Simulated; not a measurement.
# Timings for LiAlSi2H3: HF and r²SCAN

LiAlSi2H3 has 7 atoms, and is taken here with a charge of −1 and with spin multiplicity 3, which need not be its ground state. A run at the r²SCAN-D4/def2-SVPD level (108 basis functions) needed 8.4 s, on 2 threads of an Arm Neoverse V1. Every run below took under ten seconds.

Neighbour distances: Si–Si 2.37 Å, Al–Si 2.46 Å, Li–Si 2.83 to 2.85 Å, Li–H 1.34 Å. No bond of normal length joins LiAlSi2H, H and H, which come within 2.18 Å. Single points, run with an electronic-structure code. Settings: unrestricted. Hardware for each run: 2 threads of an Arm Neoverse V1.
- r²SCAN-D4 (def2-SVPD, 108 functions; no search from other starts): 8.4 s; energy −830.24177 hartree
- HF (STO-3G, 35 functions): 1.2 s; energy −818.88631 hartree

No cost ratio is given, since the runs differ in settings. ⟨S²⟩ of the unrestricted determinant reaches 2.15, against 2.00 for a pure spin state.

The r²SCAN-D4/def2-SVPD run was launched with `dft run input.yaml --threads 2 --pin off --max-ram 4350MiB --events-out events.jsonl --progress --plain --runs-dir runs`.

Each time is the wall time of a single run on a host shared with other jobs, which makes it rough. The program was a development build of December 2026, and later builds may differ in speed. Unless noted, its times include a search for a lower state from other starts. The results hold for the settings shown, and need not be converged.
